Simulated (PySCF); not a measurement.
What BLYP and ωB97X cost for C2LaN2

C2LaN2 has 5 atoms, and is taken here with a charge of +1 and with spin multiplicity 1. A run at the ωB97X level (88 basis functions) needed 3.6 s in PySCF, on 2 threads of an Arm Neoverse V2, building on an earlier run.

Neighbour distances: La–C 2.38 Å, C–N 1.17 Å. Single points with forces, computed with PySCF 2.14.0. Settings: La lcecp-1-SVP with ECP46, C def2-SVP, N def2-SVP (89 functions); density fitting; started from an earlier run. Each run used 2 threads of an Arm Neoverse V1.

Method  Energy (hartree)  HOMO–LUMO gap (eV)  Wall time
BLYP    −216.80727        3.15                4.1 s
HF      −215.40303        10.90               1.9 s

No ratio is drawn from the two times, because of a start from an earlier run.

Another geometry was used too. Neighbour distances: La–C 2.39 Å, C–N 1.17 Å. Single point with forces, computed with PySCF 2.14.0. Settings: La def2-SVP with ECP46, C def2-SVP, N def2-SVP (88 functions); density fitting; started from an earlier run. ωB97X took 3.6 s on 2 threads of an Arm Neoverse V2. Result: energy −216.80444 hartree, HOMO–LUMO gap 10.01 eV.

The ωB97X run was launched with:
    OMP_NUM_THREADS=2 python run.py

Each time is the wall time of a single run on a host shared with other jobs, which makes it rough. The results hold for the settings shown, and need not be converged.
